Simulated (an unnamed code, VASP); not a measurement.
# The cost of calculations on Li2SnH10O8

The system is a periodic cell of composition Li2SnH10O8. A run at the r²SCAN level (42 atoms, 4×2×4 k mesh) needed 78 s in the unnamed code, on 1 thread of an Intel Xeon 6975P-C (Granite Rapids).

Cell: 42 atoms, space group P2_1/c, edges of 6.103, 10.471 and 6.000 Å, angles of 90°, 118.2° and 90°, 8.04 Å³ per atom. Single points with forces, stress, populations and field gradients, run with the unnamed code. Settings: a 4×2×4 k mesh. Hardware for each run: 1 thread of an Intel Xeon 6975P-C (Granite Rapids).
- PBE+SOC (plane waves to 420 eV with fully relativistic PAW; noncollinear spin): 6.0 min; gap 4.21 eV, pressure 1.2 GPa, largest force 0.016 eV/Å
- r²SCAN (plane waves to 500 eV with PAW; no spin polarisation): 78 s; gap 4.78 eV, pressure −3.2 GPa, largest force 0.477 eV/Å

No cost ratio is given, since the runs differ in settings.

The cell is the same as above. Single point with forces, stress and field gradients, run with VASP 6.6.1. Settings: plane waves to 720 eV with PAW (H, Li_sv, O, Sn_d); a 4×2×4 k mesh; no spin polarisation. r²SCAN result: gap 4.80 eV, pressure −3.1 GPa, largest force 0.402 eV/Å.

The r²SCAN (unnamed code) run was launched with `dft run input.yaml --threads 1 --pin off --max-ram 3072MiB --backend cpu --events-out ev --progress --plain --runs-dir out`.

Each time is the wall time of a single run on a shared host, where other jobs can slow it. The times of the unnamed code are those of a development build of December 2026. With spin, its times can include a search for a lower state. Gaps are read on the k mesh, which can miss the band edges. Results belong to these settings; their convergence is not shown here.
